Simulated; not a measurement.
# LaB12: results and run times by method

LaB12 has 13 atoms, and is taken here with a charge of −1 and with spin multiplicity 3, which need not be its ground state. A run at the PBE0-D4/def2-TZVP level (412 basis functions) took 4.2 min, on 4 threads of an Arm Neoverse V2. Every run below took under five minutes.

Neighbour distances: La–B 2.48 to 3.41 Å, B–B 1.56 to 1.91 Å. Single points, computed with an electronic-structure code. Settings: def2-TZVP (412 functions); unrestricted; no search from other starts; core potential. Each one ran with 4 threads of an Arm Neoverse V2.

| Method | Energy (hartree) | Wall time | Notes |
| --- | --- | --- | --- |
| PBE-D4 | −329.31586 | 28 s | started from an earlier run |
| r²SCAN-D4 | −329.56096 | 3.2 min | started from an earlier run |
| PBE0-D4 | −329.32282 | 4.2 min |  |

No ratio to PBE-D4 is drawn for r²SCAN-D4 or PBE0-D4, because of different settings or a start from an earlier run. The highest filled level lies above zero in at least one run, where the extra charge is then held only by the finite basis.

The PBE0-D4 run was launched with `dft run in.yaml --threads 4 --pin off --events-out ev --progress --plain --max-ram 6963MiB`.

Each time is the wall time of a single run on a shared host, where other jobs can slow it. The program was a development build of December 2026, and later builds may differ in speed. Results belong to these settings; their convergence is not shown here.
